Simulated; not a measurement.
CFMgO at 4 levels of theory: results, times and hardware

CFMgO (SMILES F[C]1[O][Mg]1) has 4 atoms, and is taken here as neutral and with spin multiplicity 2. A run at the MP2/def2-TZVPP level (125 basis functions) took 2.5 s, on 1 thread of an Intel Xeon 6975P-C (Granite Rapids). Every run below took under a minute.

Neighbour distances: Mg–O 2.11 Å, Mg–C 2.12 Å, C–F 1.34 Å, C–O 1.24 Å. Single points, run with an electronic-structure code. Settings: unrestricted. Each one ran with 1 thread of an Intel Xeon 6975P-C (Granite Rapids).

Method   Basis                       Energy (hartree)  Correlation energy (hartree)  Dipole (D)  Wall time  Notes
PBE0     def2-TZVPD (152 functions)  −412.99270        –                             2.91        10 s       also forces
MP2      def2-TZVPP (125 functions)  −412.66290        −0.80385                      –           2.5 s      4 frozen orbitals
CCSD(T)  def2-SVP (60 functions)     −412.05168        −0.52985                      –           3.3 s      4 frozen orbitals

No ratio to PBE0/def2-TZVPD is drawn for MP2/def2-TZVPP or CCSD(T)/def2-SVP, since the runs differ in settings.

Another geometry was used too. Neighbour distances: Mg–O 2.13 Å, Mg–C 2.10 Å, C–F 1.38 Å, C–O 1.22 Å. Single point, computed with an electronic-structure code. Settings: def2-SVP (60 functions); unrestricted; no search from other starts. r²SCAN-D4 took 1.4 s on 1 thread of an Intel Xeon 6975P-C (Granite Rapids). Result: energy −412.86012 hartree.

The MP2/def2-TZVPP run was launched with:
    dft run input.yaml --threads 1 --pin off --max-ram 2610MiB --events-out events.jsonl --progress --plain --runs-dir runs

Each time is the wall time of a single run on a shared host, where other jobs can slow it. The program was a development build of December 2026, and later builds may differ in speed. Unless noted, its times include a search for a lower state from other starts. The results hold for the settings shown, and need not be converged.
